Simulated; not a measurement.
# How long does CCSD(T) take for C4H2O4Ru?

C4H2O4Ru has 11 atoms, and is taken here as neutral and with spin multiplicity 1. A run at the CCSD(T)/def2-QZVPP level (604 basis functions) took 5.4 min, on one NVIDIA H100 GPU and 2 threads of an AMD EPYC 7R13 (Zen 3).

Neighbour distances: Ru–C 1.93 to 1.96 Å, C–O 1.14 Å, Ru–H 1.64 Å. Single points, run with an electronic-structure code. Settings: core potential. Each one ran with one NVIDIA H100 GPU and 2 threads of an AMD EPYC 7R13 (Zen 3).

| Method | Basis | Energy (hartree) | Correlation energy (hartree) | Wall time | Notes |
| --- | --- | --- | --- | --- | --- |
| PBE | def2-TZVP (300 functions) | −549.30078 | – | 4.0 s | unrestricted |
| r²SCAN | def2-TZVP (300 functions) | −549.57121 | – | 4.9 s | unrestricted |
| HF | def2-SVP (153 functions) | −545.87449 | – | 3.2 s | unrestricted |
| B3LYP | def2-TZVP (300 functions) | −549.76504 | – | 4.8 s | unrestricted |
| PBE0 | def2-TZVP (300 functions) | −549.21816 | – | 6.5 s | unrestricted |
| ωB97M-V | def2-TZVP (300 functions) | −549.53189 | – | 11 s | unrestricted |
| B2PLYP | def2-TZVP (300 functions) | −549.24505 | – | 8.5 s | 12 frozen orbitals; unrestricted |
| CCSD(T) | def2-TZVPP (332 functions) | −548.41971 | −1.96445 | 17 s | 12 frozen orbitals |
| CCSD(T) | def2-QZVPP (604 functions) | −548.56259 | −2.08378 | 5.4 min | 12 frozen orbitals |

No ratio to PBE/def2-TZVP is drawn for the higher levels, because of different settings or searches for a lower state.

Another geometry was used too. Neighbour distances: Ru–C 1.93 to 1.96 Å, C–O 1.15 Å, Ru–H 1.65 Å. Single points, run with an electronic-structure code. Settings: def2-TZVP (300 functions); no search from other starts; core potential; started from an earlier run. Each run used 4 threads of an Arm Neoverse V1.

| Method | Energy (hartree) | Correlation energy (hartree) | HOMO–LUMO gap (eV) | Wall time | Notes |
| --- | --- | --- | --- | --- | --- |
| PBE-D4 | −549.31368 | – | 4.77 | 4.3 s |  |
| MP2 | −548.57100 | −2.12954 | – | 9.5 s | 8 frozen orbitals |
| RPA@PBE | −549.34452 | −3.04742 | – | 16 s | 8 frozen orbitals |

No ratio to PBE-D4 is drawn for MP2 or RPA@PBE, because of a start from an earlier run.

The CCSD(T)/def2-QZVPP run was launched with `dft run in.yaml --threads 2 --pin off --events-out ev --progress --plain --max-ram 34560MiB --backend cuda --devices 0, --max-vram 37GiB`.

Times are wall-clock times, each measured once on a host shared with other jobs, which makes it rough. Other jobs may have used the GPU too. The times of the program are those of a development build of December 2026. Unless noted, its times include a search for a lower state from other starts. Results belong to these settings; their convergence is not shown here.
